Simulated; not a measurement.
# Timings for TaMo23S48: PBE, HSE06 and more

The system is a supercell of composition TaMo23S48 with a charge of +1 per cell. A run at the HSE06 level (72 atoms, 1×1×1 shifted k mesh) took 50 s, on one NVIDIA H100 GPU and 4 threads of an AMD EPYC 7R13 (Zen 3), building on an earlier run.

Cell: 72 atoms, edges of 10.816, 10.816 and 12.083 Å, angles of 90°, 90° and 120°, 17.00 Å³ per atom. Single points with forces, computed with an electronic-structure code. Settings: no spin polarisation. Each one ran with one NVIDIA H100 GPU and 4 threads of an AMD EPYC 7R13 (Zen 3).

| Method | Basis | k mesh | Gap (eV) | Largest force (eV/Å) | Wall time | Notes |
| --- | --- | --- | --- | --- | --- | --- |
| PBE | PAW (an earlier set), 420 eV | 2×2×2 shifted | 0.18 | 0.116 | 21 s | started from an earlier run; also populations and analysis of states |
| r²SCAN | PAW (an earlier set), 500 eV | 1×1×1 shifted | 0.32 | 0.251 | 11 s |  |
| HSE06 | PAW (an earlier set), 420 eV | 1×1×1 shifted | – | 0.577 | 50 s | started from an earlier run; also populations and analysis of states |

No ratio to PBE is drawn for r²SCAN or HSE06, since the runs differ in settings. At one k point in this cell, the results of HSE06 may be off.

Each time is the wall time of a single run on a host shared with other jobs, which makes it rough. Other jobs may have used the GPU too. The program was a development build of December 2026, and later builds may differ in speed. Gaps lie between the cell's highest filled and lowest empty level on the k mesh. Results belong to these settings; their convergence is not shown here.
